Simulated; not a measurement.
What PBEsol and HSE06 cost for BAs

The system is a periodic cell of composition BAs. A run at the HSE06 level (24 atoms, 1×1×1 shifted k mesh) finished in 12 s, on one NVIDIA H100 GPU and 2 threads of an AMD EPYC 7R13 (Zen 3).

Cell: 24 atoms, space group F-43m, edges of 6.743, 6.743 and 10.114 Å, angles of 60°, 13.55 Å³ per atom. Single points with forces, populations and analysis of states, run with an electronic-structure code. Settings: a 1×1×1 shifted k mesh; no spin polarisation; symmetry off.

Method  Basis        Gap (eV)  Largest force (eV/Å)  Wall time  Hardware                                            Notes
PBEsol  PAW, 420 eV  1.68      0.331                 4.9 s      2 threads, AMD EPYC 7R13 (Zen 3)                    also stress
r²SCAN  PAW, 500 eV  2.04      0.347                 14 s       2 threads, AMD EPYC 7R13 (Zen 3)
HSE06   PAW, 420 eV  –         0.327                 12 s       1 × NVIDIA H100 + 2 threads, AMD EPYC 7R13 (Zen 3)

No ratio to PBEsol is drawn for r²SCAN or HSE06, since the runs differ in hardware or settings. At one k point in this cell, the results of HSE06 may be off.

The HSE06 run was launched with:
    dft run in.yaml --threads 2 --pin off --max-ram 20900MiB --runs-dir r --events-out ev --progress --plain --backend cuda --devices 0, --max-vram 18GiB

Times are wall-clock times, each measured once on a shared host, where other jobs can slow it. Other jobs may have used the GPU too. The program was a development build of December 2026, and later builds may differ in speed. Gaps are read on the k mesh, which can miss the band edges. The 1×1×1 mesh is coarse, and a denser one would cost more. Results belong to these settings; their convergence is not shown here.
